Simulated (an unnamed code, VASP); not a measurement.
# SiC: results and run times by method

The system is a crystal of composition SiC. A relaxation of cell and atoms at the B3LYP level (2 atoms, 5×5×5 k mesh) took 61 s in the unnamed code, on one NVIDIA H100 GPU and 2 threads of an AMD EPYC 7R13 (Zen 3).

Starting cell: 2 atoms, space group Fm-3m, edges of 3.419 Å, angles of 60°, 14.13 Å³ per atom. Relaxations of cell and atoms, run with the unnamed code. Settings: plane waves to 420 eV with PAW; no spin polarisation.

| Method | k mesh | Relaxed volume (Å³/atom) | Gap (eV) | Wall time | Hardware | Notes |
| --- | --- | --- | --- | --- | --- | --- |
| PBE | 10×10×10 | 8.37 | none | 4.0 s | 2 threads, Arm Neoverse V2 |  |
| revPBE | 10×10×10 | 8.47 | none | 4.2 s | 2 threads, Arm Neoverse V2 |  |
| B3LYP | 5×5×5 | 8.20 | 0.82 | 61 s | 1 × NVIDIA H100 + 2 threads, AMD EPYC 7R13 (Zen 3) |  |
| HSE06 | 5×5×5 | 8.02 | 0.54 | 41 s | 2 threads, AMD EPYC 7R32 (Zen 2) | also fields on a grid |
| PBE0 | 5×5×5 | 8.01 | 1.28 | 56 s | 1 × NVIDIA H100 + 2 threads, AMD EPYC 7R13 (Zen 3) | also fields on a grid |

No ratio to PBE is drawn for B3LYP, HSE06 or PBE0, since the runs differ in hardware and settings.

Starting cell: 2 atoms, space group Fm-3m, edges of 2.997 Å, angles of 60°, 9.52 Å³ per atom. Relaxations of cell and atoms, run with VASP 6.6.1. Settings: plane waves to 600 eV with PAW (C, Si); a 12×12×12 k mesh; no spin polarisation. Hardware for each run: 1 MPI rank on an Intel Xeon 6975P-C (Granite Rapids).

| Method | Relaxed volume (Å³/atom) | Gap (eV) |
| --- | --- | --- |
| PBE | 8.35 | none |
| r²SCAN | 8.15 | none |

The cell relaxes to 8.15 Å³ per atom with r²SCAN, against 8.35 with PBE.

The r²SCAN run was launched with `mpirun -np 1 vasp_std > vasp.out`.

Each time is the wall time of a single run on a shared host, where other jobs can slow it. Other jobs may have used the GPU too. The times of the unnamed code are those of a development build of December 2026. Gaps are read on the k mesh, which can miss the band edges. Results belong to these settings; their convergence is not shown here.
